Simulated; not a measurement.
# AlO4 at 5 levels of theory: results, times and hardware

AlO4 (SMILES [O]1[O][Al-]12[O][O]2) has 5 atoms, and is taken here with a charge of −1 and with spin multiplicity 1. A geometry optimisation at the B3LYP-D4/def2-TZVPPD level (208 basis functions) finished in 28 s, on 4 threads of an Intel Xeon at 2.5 GHz (Skylake/Cascade Lake). Every run below took under a minute.

Neighbour distances at the start: Al–O 1.77 Å, O–O 1.62 Å. Geometry optimisations, run with an electronic-structure code.
- PBE-D4 (def2-SVPD, 116 functions): 5.8 s on 2 threads of a virtual AMD Turin (Zen 5); energy −542.60979 hartree
- r²SCAN-D4 (def2-TZVPPD, 208 functions): 27 s on 4 threads of an Intel Xeon at 2.5 GHz (Skylake/Cascade Lake); energy −543.30463 hartree
- HF (6-31G*, 79 functions): 5.6 s on 2 threads of a virtual AMD Turin (Zen 5); energy −541.27528 hartree
- B3LYP-D4 (def2-TZVPPD, 208 functions): 28 s on 4 threads of an Intel Xeon at 2.5 GHz (Skylake/Cascade Lake); energy −543.49529 hartree
- PBE0-D4 (def2-TZVPPD, 208 functions): 13 s on 4 threads of an Intel Xeon Platinum 8375C (Ice Lake); energy −543.03178 hartree

No ratio to PBE-D4/def2-SVPD is drawn for r²SCAN-D4/def2-TZVPPD, B3LYP-D4/def2-TZVPPD or PBE0-D4/def2-TZVPPD, since the runs differ in hardware and settings.

The B3LYP-D4/def2-TZVPPD run was launched with `dft run input.yaml --threads 4 --pin off --max-ram 10240MiB --backend cpu --events-out ev --progress --plain --runs-dir out`.

Each time is the wall time of a single run on a host shared with other jobs, which makes it rough. The times of the program are those of a development build of December 2026. Unless noted, its times include a search for a lower state from other starts. The results hold for the settings shown, and need not be converged.
